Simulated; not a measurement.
The cost of calculations on C2F2

C2F2 (SMILES [C]=C(F)F) has 4 atoms, and is taken here as neutral and with spin multiplicity 3, which need not be its ground state. A run at the r²SCAN-D4/def2-SVP level (56 basis functions) took 1.9 s, on 1 thread of an Arm Neoverse V2.

Neighbour distances: C–F 1.33 Å, C–C 1.33 Å. Single points, computed with an electronic-structure code. Settings: unrestricted. Each run used 1 thread of an Arm Neoverse V2.

Method     Basis                    Energy (hartree)  Wall time  Notes
r²SCAN-D4  def2-SVP (56 functions)  −275.33270        1.9 s      no search from other starts
HF         STO-3G (20 functions)    −270.70081        0.18 s

No ratio is drawn from the two times, since the runs differ in settings. ⟨S²⟩ of the unrestricted determinant reaches 2.50, against 2.00 for a pure spin state.

The r²SCAN-D4/def2-SVP run was launched with:
    dft run input.yaml --threads 1 --pin off --max-ram 2610MiB --events-out events.jsonl --progress --plain --runs-dir runs

Each time is the wall time of a single run on a shared host, where other jobs can slow it. The times of the program are those of a development build of December 2026. Unless noted, its times include a search for a lower state from other starts. Results belong to these settings; their convergence is not shown here.
